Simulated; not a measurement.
C2H7BGe at 4 levels of theory: results, times and hardware

C2H7BGe (SMILES CB[CH2][GeH]) has 11 atoms, and is taken here as neutral and with spin multiplicity 1. A run at the CCSD(T)/def2-SVP level (109 basis functions) took 29 s, on 2 threads of an AMD EPYC (Zen 3). Every run below took under a minute.

Neighbour distances include: Ge–C 2.04 Å, B–C 1.54 to 1.58 Å, Ge–H 1.61 Å, C–H 1.10 to 1.11 Å. Single points, run with an electronic-structure code. Each run used 2 threads of an AMD EPYC (Zen 3).

Method   Basis                       Energy (hartree)  Correlation energy (hartree)  HOMO–LUMO gap (eV)  Dipole (D)  Wall time  Notes
PBE0     def2-TZVPD (228 functions)  −2181.87603       –                             3.85                1.24        18 s       also forces
MP2      def2-TZVPP (239 functions)  −2180.55586       −0.69274                      –                   –           18 s       12 frozen orbitals
CCSD(T)  def2-SVP (109 functions)    −2180.14094       −0.65504                      –                   –           29 s       12 frozen orbitals

No ratio to PBE0/def2-TZVPD is drawn for MP2/def2-TZVPP or CCSD(T)/def2-SVP, since the runs differ in settings.

Another geometry was used too. Neighbour distances include: Ge–C 2.04 Å, B–C 1.54 to 1.58 Å, Ge–H 1.63 Å, C–H 1.09 Å. Single point, run with an electronic-structure code. Settings: def2-SVP (109 functions); no search from other starts. r²SCAN-D4 took 4.8 s on 2 threads of an AMD EPYC (Zen 3). Result: energy −2181.81717 hartree.

The CCSD(T)/def2-SVP run was launched with:
    dft run input.yaml --threads 2 --pin off --max-ram 4350MiB --events-out events.jsonl --progress --plain --runs-dir runs

Times are wall-clock times, each measured once on a host shared with other jobs, which makes it rough. The program was a development build of December 2026, and later builds may differ in speed. Unless noted, its times include a search for a lower state from other starts. The results hold for the settings shown, and need not be converged.
